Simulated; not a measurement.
# Timings for BSnPH6: HF and r²SCAN

BSnPH6 (SMILES B.[PH2]#[SnH]) has 9 atoms, and is taken here as neutral and with spin multiplicity 1. A run at the r²SCAN-D4/def2-SVP level (88 basis functions) finished in 1.5 s, on 2 threads of an Arm Neoverse V2.

Neighbour distances: Sn–P 2.54 Å, Sn–H 1.84 Å, P–H 1.39 to 1.43 Å, B–H 1.17 to 1.18 Å. No bond of normal length joins BH3 and SnPH3, which come within 1.55 Å. Single points, computed with an electronic-structure code. Each one ran with 2 threads of an Arm Neoverse V2.
- r²SCAN-D4 (def2-SVP, 88 functions; no search from other starts; core potential): 1.5 s; energy −583.93394 hartree
- HF (STO-3G, 47 functions): 0.32 s; energy −6327.97001 hartree

No ratio is drawn from the two times, since the runs differ in settings.

The r²SCAN-D4/def2-SVP run was launched with `dft run input.yaml --threads 2 --pin off --max-ram 4350MiB --events-out events.jsonl --progress --plain --runs-dir runs`.

Each time is the wall time of a single run on a shared host, where other jobs can slow it. The program was a development build of December 2026, and later builds may differ in speed. Unless noted, its times include a search for a lower state from other starts. Results belong to these settings; their convergence is not shown here.
